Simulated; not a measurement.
# CH4FGaOSi at 11 levels of theory: results, times and hardware

CH4FGaOSi has 9 atoms, and is taken here as neutral and with spin multiplicity 1. A run at the CCSD(T)/def2-TZVPP level (239 basis functions) needed 2.3 min, on 4 threads of an AMD EPYC 7B13 (Zen 3). Every run below took under five minutes.

Neighbour distances include: Ga–Si 2.55 Å, Ga–F 1.73 Å, Ga–O 1.83 Å, Ga–C 1.97 Å. Single points, computed with an electronic-structure code. Hardware for each run: 4 threads of an AMD EPYC 7B13 (Zen 3).

| Method | Basis | Energy (hartree) | Correlation energy (hartree) | HOMO–LUMO gap (eV) | Dipole (D) | Wall time | Notes |
| --- | --- | --- | --- | --- | --- | --- | --- |
| LDA | def2-TZVPP (239 functions) | −2424.40446 | – | 4.99 | – | 1.3 s |  |
| BLYP-D4 | def2-TZVPP (239 functions) | −2430.17690 | – | 4.96 | – | 1.9 s |  |
| B97M-V | def2-TZVPP (239 functions) | −2429.63311 | – | 5.50 | – | 7.5 s |  |
| r²SCAN-D4 | def2-TZVPP (239 functions) | −2430.00121 | – | 5.65 | 2.67 | 4.2 s | also forces |
| HSE06-D4 | def2-TZVPP (239 functions) | −2429.52317 | – | 6.56 | – | 3.5 s |  |
| LC-ωPBE | def2-TZVPP (239 functions) | −2429.66782 | – | 12.24 | – | 2.4 s |  |
| PBE0-D4 | def2-TZVPP (239 functions) | −2429.54009 | – | 7.33 | – | 3.0 s |  |
| B2PLYP | def2-TZVPP (239 functions) | −2429.51682 | – | – | – | 5.0 s | 17 frozen orbitals |
| MP2 | def2-QZVPP (450 functions) | −2428.25912 | −1.31069 | – | – | 19 s | 17 frozen orbitals |
| RPA@PBE | def2-TZVPP (239 functions) | −2428.36501 | −1.56355 | – | – | 4.4 s | 17 frozen orbitals |
| CCSD(T) | def2-TZVPP (239 functions) | −2427.94214 | −1.05334 | – | – | 2.3 min | 17 frozen orbitals |

On like hardware and at like settings, B2PLYP/def2-TZVPP took about 4.0 times as long as LDA/def2-TZVPP, RPA@PBE/def2-TZVPP about 3.5 times and CCSD(T)/def2-TZVPP about 110 times. No ratio to LDA/def2-TZVPP is drawn for r²SCAN-D4/def2-TZVPP or MP2/def2-QZVPP, since the runs differ in settings.

The CCSD(T)/def2-TZVPP run was launched with `dft run in.yaml --threads 4 --pin off --events-out ev --progress --plain --max-ram 10444MiB`.

Each time is the wall time of a single run on a host shared with other jobs, which makes it rough. The times of the program are those of a development build of December 2026. Unless noted, its times include a search for a lower state from other starts. Results belong to these settings; their convergence is not shown here.
